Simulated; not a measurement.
# Al12P12: results and run times by method

The system is a slab of composition Al12P12. A run at the HSE06 level (24 atoms, 4×4×1 k mesh) needed 33 s, on one NVIDIA H100 GPU and 5 threads of an AMD EPYC 7R13 (Zen 3). Every run below took under a minute.

Cell: 24 atoms, edges of 6.345, 6.684 and 23.648 Å, angles of 90°. Single points, run with an electronic-structure code. Settings: plane waves to 420 eV with PAW (an earlier set); no spin polarisation. Hardware for each run: one NVIDIA H100 GPU and 5 threads of an AMD EPYC 7R13 (Zen 3).
- PBEsol (8×6×1 mesh; also forces): 7.5 s; gap 1.73 eV, largest force 0.010 eV/Å
- HSE06 (4×4×1 mesh): 33 s; gap 2.51 eV

No ratio is drawn from the two times, since the runs differ in settings.

Times are wall-clock times, each measured once on a host shared with other jobs, which makes it rough. Other jobs may have used the GPU too. The program was a development build of December 2026, and later builds may differ in speed. Gaps lie between the cell's highest filled and lowest empty level on the k mesh. Results belong to these settings; their convergence is not shown here.
